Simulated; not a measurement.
# Timings for Cd36ZnSe36: PBE, HSE06 and more

The system is a supercell of composition Cd36ZnSe36 with a charge of +2 per cell. A run at the HSE06 level (73 atoms, 1×1×1 shifted k mesh) finished in 48 s, on one NVIDIA H100 GPU and 4 threads of an AMD EPYC 7R13 (Zen 3), building on an earlier run.

Cell: 73 atoms, edges of 13.021, 13.021 and 14.156 Å, angles of 90°, 90° and 120°, 28.47 Å³ per atom. Single points with forces, run with an electronic-structure code. Settings: no spin polarisation. Hardware for each run: one NVIDIA H100 GPU and 4 threads of an AMD EPYC 7R13 (Zen 3).
- PBE (plane waves to 420 eV with PAW (an earlier set); 2×2×2 shifted mesh; started from an earlier run; also populations and analysis of states): 26 s; gap 1.36 eV, largest force 0.073 eV/Å
- r²SCAN (plane waves to 500 eV with PAW (an earlier set); 1×1×1 shifted mesh): 6.7 s; gap 2.28 eV, largest force 0.193 eV/Å
- HSE06 (plane waves to 420 eV with PAW (an earlier set); 1×1×1 shifted mesh; started from an earlier run; also populations and analysis of states): 48 s; gap 2.80 eV, largest force 0.184 eV/Å

No ratio to PBE is drawn for r²SCAN or HSE06, since the runs differ in settings.

Each time is the wall time of a single run on a host shared with other jobs, which makes it rough. Other jobs may have used the GPU too. The program was a development build of December 2026, and later builds may differ in speed. Gaps lie between the cell's highest filled and lowest empty level on the k mesh. The results hold for the settings shown, and need not be converged.
